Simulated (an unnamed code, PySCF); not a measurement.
What CCSD(T) cost for C8H7O

C8H7O (SMILES Cc1ccc(C#[O+])cc1) has 16 atoms, and is taken here with a charge of +1 and with spin multiplicity 1. A run at the CCSD(T)/def2-SVP level (161 basis functions) took 68 s in the unnamed code, on 4 threads of an Arm Neoverse V1.

Neighbour distances: C–O 1.13 Å, C–C 1.35 to 1.47 Å, C–H 1.08 to 1.09 Å. TDDFT calculations with polarisability, run with PySCF 2.14.0 (with in-house routines). Settings: density fitting.

Method  Basis                      Lowest singlet excitation (eV)  HOMO–LUMO gap (eV)  Notes
BP86    3-21G (95 functions)       3.83                            3.45                1 singlet and 5 triplets; Tamm–Dancoff; also fields on a grid
PBE0    def2-SVPD (239 functions)  4.33                            5.14                6 singlets and 2 triplets

Another geometry was used too. Neighbour distances: C–O 1.13 Å, C–C 1.38 to 1.50 Å, C–H 1.09 to 1.11 Å. Single points, run with the unnamed code. Each one ran with 4 threads of an Arm Neoverse V1.

Method   Basis                       Energy (hartree)  Correlation energy (hartree)  Wall time  Notes
MP2      def2-TZVPP (377 functions)  −383.23506        −1.45869                      16 s       9 frozen orbitals
CCSD(T)  def2-SVP (161 functions)    −382.65324        −1.30550                      68 s       9 frozen orbitals

No ratio is drawn from the two times, since the runs differ in settings.

Neighbour distances: C–O 1.13 Å, C–C 1.35 to 1.47 Å, C–H 1.08 to 1.09 Å. Single point, run with the unnamed code. Settings: def2-SVP (161 functions); no search from other starts. r²SCAN-D4 took 2.2 s on 4 threads of an Arm Neoverse V1. Result: energy −383.51274 hartree.

The CCSD(T)/def2-SVP run was launched with:
    dft run input.yaml --threads 4 --pin off --max-ram 7830MiB --events-out events.jsonl --progress --plain --runs-dir runs

Times are wall-clock times, each measured once on a shared host, where other jobs can slow it. The times of the unnamed code are those of a development build of December 2026. Unless noted, its times include a search for a lower state from other starts. Results belong to these settings; their convergence is not shown here.
